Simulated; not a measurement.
# What PBE and r²SCAN cost for AlNH4F4

The system is a periodic cell of composition AlNH4F4. A run at the r²SCAN level (40 atoms, 5×5×2 k mesh) took 1.7 min, on 1 thread of an Arm Neoverse V1.

Cell: 40 atoms, space group P4_2/mbc, edges of 5.015, 5.015 and 12.617 Å, angles of 90°, 7.93 Å³ per atom. Single points with forces, stress, populations and field gradients, run with an electronic-structure code. Settings: a 5×5×2 k mesh; no spin polarisation. Hardware for each run: 1 thread of an Arm Neoverse V1.

| Method | Basis | Gap (eV) | Pressure (GPa) | Largest force (eV/Å) | Wall time | Notes |
| --- | --- | --- | --- | --- | --- | --- |
| PBE | PAW, 420 eV | 7.23 | 6.2 | 0.250 | 59 s | also fields on a grid |
| r²SCAN | PAW, 500 eV | 7.99 | 1.0 | 0.094 | 1.7 min |  |

No ratio is drawn from the two times, since the runs differ in settings.

The r²SCAN run was launched with `dft run input.yaml --threads 1 --pin off --max-ram 2560MiB --backend cpu --events-out ev --progress --plain --runs-dir out`.

Each time is the wall time of a single run on a shared host, where other jobs can slow it. The program was a development build of December 2026, and later builds may differ in speed. Gaps are read on the k mesh, which can miss the band edges. Results belong to these settings; their convergence is not shown here.
